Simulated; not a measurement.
# What HF and r²SCAN cost for C2H8KNSn

C2H8KNSn has 13 atoms, and is taken here as neutral and with spin multiplicity 1. A run at the r²SCAN-D4/def2-SVP level (132 basis functions) took 2.8 s, on 2 threads of an Arm Neoverse V2. Every run below took under ten seconds.

Neighbour distances include: K–Sn 3.18 Å, K–N 2.80 Å, K–C 3.26 Å, C–N 1.26 Å. Single points, run with an electronic-structure code. Hardware for each run: 2 threads of an Arm Neoverse V2.
- r²SCAN-D4 (def2-SVP, 132 functions; no search from other starts; core potential): 2.8 s; energy −949.75180 hartree
- HF (STO-3G, 63 functions): 0.61 s; energy −6689.45073 hartree

No ratio is drawn from the two times, since the runs differ in settings.

The r²SCAN-D4/def2-SVP run was launched with `dft run input.yaml --threads 2 --pin off --max-ram 4350MiB --events-out events.jsonl --progress --plain --runs-dir runs`.

Each time is the wall time of a single run on a shared host, where other jobs can slow it. The program was a development build of December 2026, and later builds may differ in speed. Unless noted, its times include a search for a lower state from other starts. The results hold for the settings shown, and need not be converged.
